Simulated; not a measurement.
# The cost of calculations on Ge3SiO8

The system is a periodic cell of composition Ge3SiO8. A run at the HSE06 level (72 atoms, 1×1×1 k mesh) needed 4.7 min, on 7 threads of an Arm Neoverse V2. Every run below took under five minutes.

Starting cell: 72 atoms, space group P1, edges of 9.962, 9.962 and 11.255 Å, angles of 90°, 90° and 120°, 13.43 Å³ per atom. Relaxation of the atoms and part of the cell, computed with an electronic-structure code. Further output: populations. Settings: plane waves to 420 eV with PAW; a 1×1×1 shifted k mesh; no spin polarisation. PBEsol took 54 s on 7 threads of an Arm Neoverse V2. Result: relaxed volume 13.39 Å³/atom, gap 4.72 eV.

Another cell: 72 atoms, space group P1, edges of 9.952, 9.976 and 11.216 Å, angles of 90°, 90° and 120°, 13.39 Å³ per atom. Single point with forces, populations and analysis of states, run with an electronic-structure code. Settings: plane waves to 420 eV with PAW; a 1×1×1 k mesh; no spin polarisation. HSE06 took 4.7 min on 7 threads of an Arm Neoverse V2. Result: gap 5.70 eV, largest force 0.465 eV/Å.

Each time is the wall time of a single run on a host shared with other jobs, which makes it rough. The times of the program are those of a development build of December 2026. Gaps are read on the k mesh, which can miss the band edges. The 1×1×1 mesh is coarse, and a denser one would cost more. The results hold for the settings shown, and need not be converged.
